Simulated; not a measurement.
SiSbNH6: results and run times by method

SiSbNH6 (SMILES [SiH3][NH][SbH2]) has 9 atoms, and is taken here as neutral and with spin multiplicity 1. A run at the CCSD(T)/def2-TZVPP level (207 basis functions) took 2.4 min, on 2 threads of an Arm Neoverse V1. Every run below took under five minutes.

Neighbour distances include: Sb–N 2.03 Å, Si–N 1.72 Å, Sb–H 1.71 to 1.72 Å, Si–H 1.49 Å. Single points, computed with an electronic-structure code. Settings: core potential. Hardware for each run: 2 threads of an Arm Neoverse V1.

Method        Basis                       Energy (hartree)  Correlation energy (hartree)  HOMO–LUMO gap (eV)  Dipole (D)  Wall time  Notes
LDA           def2-TZVPP (207 functions)  −586.11354        –                             4.20                –           1.8 s
BLYP-D4       def2-TZVPP (207 functions)  −588.07679        –                             4.28                –           3.0 s
B97M-V        def2-TZVPP (207 functions)  −588.06040        –                             4.84                –           15 s
r²SCAN-D4     def2-TZVPP (207 functions)  −588.17655        –                             4.87                1.38        7.5 s      also forces
CAM-B3LYP-D4  def2-TZVPP (207 functions)  −588.11866        –                             8.72                –           4.6 s
HSE06-D4      def2-TZVPP (207 functions)  −587.94844        –                             5.65                –           4.2 s
PBE0-D4       def2-TZVPP (207 functions)  −587.96079        –                             6.42                –           4.1 s
PBE-QIDH      def2-TZVPP (207 functions)  −587.66494        –                             –                   –           8.5 s      10 frozen orbitals
MP2           def2-QZVPP (389 functions)  −587.15626        −0.96372                      –                   –           23 s       10 frozen orbitals
RPA@PBE       def2-TZVPP (207 functions)  −587.24878        −1.12050                      –                   –           8.0 s      10 frozen orbitals
CCSD(T)       def2-TZVPP (207 functions)  −586.93012        −0.75241                      –                   –           2.4 min    10 frozen orbitals

On like hardware and at like settings, PBE-QIDH/def2-TZVPP took about 4.9 times as long as LDA/def2-TZVPP, RPA@PBE/def2-TZVPP about 4.6 times and CCSD(T)/def2-TZVPP about 81 times. No ratio to LDA/def2-TZVPP is drawn for r²SCAN-D4/def2-TZVPP or MP2/def2-QZVPP, since the runs differ in settings.

The CCSD(T)/def2-TZVPP run was launched with:
    dft run in.yaml --threads 2 --pin off --events-out ev --progress --plain --max-ram 4352MiB

Each time is the wall time of a single run on a shared host, where other jobs can slow it. The program was a development build of December 2026, and later builds may differ in speed. Unless noted, its times include a search for a lower state from other starts. Results belong to these settings; their convergence is not shown here.
